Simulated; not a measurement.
# How long does HSE06 take for Si12N16Cl?

The system is a supercell of composition Si12N16Cl with a charge of −1 per cell. A run at the HSE06 level (29 atoms, 1×1×1 shifted k mesh) finished in 9.9 s, on 8 threads of an Arm Neoverse V1, building on an earlier run. Every run below took under a minute.

Cell: 29 atoms, edges of 7.663, 7.663 and 5.852 Å, angles of 90°, 90° and 120°, 10.26 Å³ per atom. Single points with forces, run with an electronic-structure code. Settings: a 1×1×1 shifted k mesh; no spin polarisation. Each run used 8 threads of an Arm Neoverse V1.

| Method | Basis | Gap (eV) | Largest force (eV/Å) | Wall time | Notes |
| --- | --- | --- | --- | --- | --- |
| PBE | PAW (an earlier set), 550 eV | 4.47 | 0.025 | 2.1 s |  |
| r²SCAN | PAW (an earlier set), 500 eV | 5.09 | 0.159 | 2.8 s |  |
| HSE06 | PAW (an earlier set), 420 eV | 5.91 | 0.168 | 9.9 s | started from an earlier run; also populations and analysis of states |

No ratio to PBE is drawn for r²SCAN or HSE06, since the runs differ in settings.

The HSE06 run was launched with `dft run input.yaml --threads 8 --pin off --max-ram 18841MiB --backend cpu --events-out ev --progress --plain --runs-dir out`.

Each time is the wall time of a single run on a shared host, where other jobs can slow it. The program was a development build of December 2026, and later builds may differ in speed. Gaps lie between the cell's highest filled and lowest empty level on the k mesh. The 1×1×1 mesh is coarse, and a denser one would cost more. The results hold for the settings shown, and need not be converged.
